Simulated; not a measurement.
# C5H12F3NO3S: results and run times by method

C5H12F3NO3S has 25 atoms, and is taken here with a charge of +1 and with spin multiplicity 2. A run at the PBE0-D4/def2-SVP level (246 basis functions) took 24 s, on 4 threads of an Arm Neoverse V2. Every run below took under a minute.

Neighbour distances include: S–O 1.48 to 1.52 Å, C–S 1.89 Å, C–F 1.34 to 1.36 Å, C–N 1.50 to 1.51 Å. No bond of normal length joins C4H12N and CF3O3S, which come within 2.11 Å. Single points, run with an electronic-structure code. Settings: def2-SVP (246 functions); unrestricted; no search from other starts. Hardware for each run: 4 threads of an Arm Neoverse V2.
- PBE-D4 (started from an earlier run): 12 s; energy −1173.81333 hartree
- BHLYP-D4 (started from an earlier run): 30 s; energy −1174.36879 hartree
- PBE0-D4: 24 s; energy −1173.83556 hartree

No ratio to PBE-D4 is drawn for BHLYP-D4 or PBE0-D4, because of different settings or a start from an earlier run.

The PBE0-D4 run was launched with `dft run in.yaml --threads 4 --pin off --events-out ev --progress --plain --max-ram 6963MiB`.

Each time is the wall time of a single run on a shared host, where other jobs can slow it. The times of the program are those of a development build of December 2026. Results belong to these settings; their convergence is not shown here.
